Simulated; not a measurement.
# The cost of calculations on C2H8LiNSi

C2H8LiNSi has 13 atoms, and is taken here as neutral and with spin multiplicity 1. A run at the r²SCAN-D4/def2-SVP level (109 basis functions) took 2.7 s, on 2 threads of an Arm Neoverse V1. Every run below took under ten seconds.

Neighbour distances include: Si–N 1.73 Å, C–N 1.48 Å, C–C 1.52 Å, Li–N 2.16 Å. Single points, run with an electronic-structure code. Each run used 2 threads of an Arm Neoverse V1.
- r²SCAN-D4 (def2-SVP, 109 functions; no search from other starts): 2.7 s; energy −432.45968 hartree
- HF (STO-3G, 37 functions): 0.23 s; energy −426.15036 hartree

No cost ratio is given, since the runs differ in settings.

The r²SCAN-D4/def2-SVP run was launched with `dft run input.yaml --threads 2 --pin off --max-ram 4350MiB --events-out events.jsonl --progress --plain --runs-dir runs`.

Each time is the wall time of a single run on a shared host, where other jobs can slow it. The program was a development build of December 2026, and later builds may differ in speed. Unless noted, its times include a search for a lower state from other starts. The results hold for the settings shown, and need not be converged.
